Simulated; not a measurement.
How long does B2PLYP take for Be8O7?

Be8O7 has 15 atoms, and is taken here with a charge of +1 and with spin multiplicity 2. A run at the B2PLYP/6-31G* level (210 basis functions) finished in 24 s, on 4 threads of an Arm Neoverse V1. Every run below took under a minute.

Neighbour distances: Be–O 1.43 to 1.63 Å, Be–Be 2.14 to 2.26 Å. Single points, computed with an electronic-structure code. Settings: unrestricted; no search from other starts. Hardware for each run: 4 threads of an Arm Neoverse V1.

Method     Basis                      Energy (hartree)  Wall time  Notes
PBE-D4     def2-TZVP (369 functions)  −644.61129        18 s       started from an earlier run
r²SCAN-D4  def2-TZVP (369 functions)  −645.08609        32 s       started from an earlier run
PBE0-D4    def2-TZVP (369 functions)  −644.62712        37 s
B2PLYP     6-31G* (210 functions)     −644.62303        24 s       7 frozen orbitals

No ratio to PBE-D4/def2-TZVP is drawn for r²SCAN-D4/def2-TZVP, PBE0-D4/def2-TZVP or B2PLYP/6-31G*, because of different settings or a start from an earlier run.

The B2PLYP/6-31G* run was launched with:
    dft run in.yaml --threads 4 --pin off --events-out ev --progress --plain --max-ram 6963MiB

Times are wall-clock times, each measured once on a shared host, where other jobs can slow it. The times of the program are those of a development build of December 2026. Results belong to these settings; their convergence is not shown here.
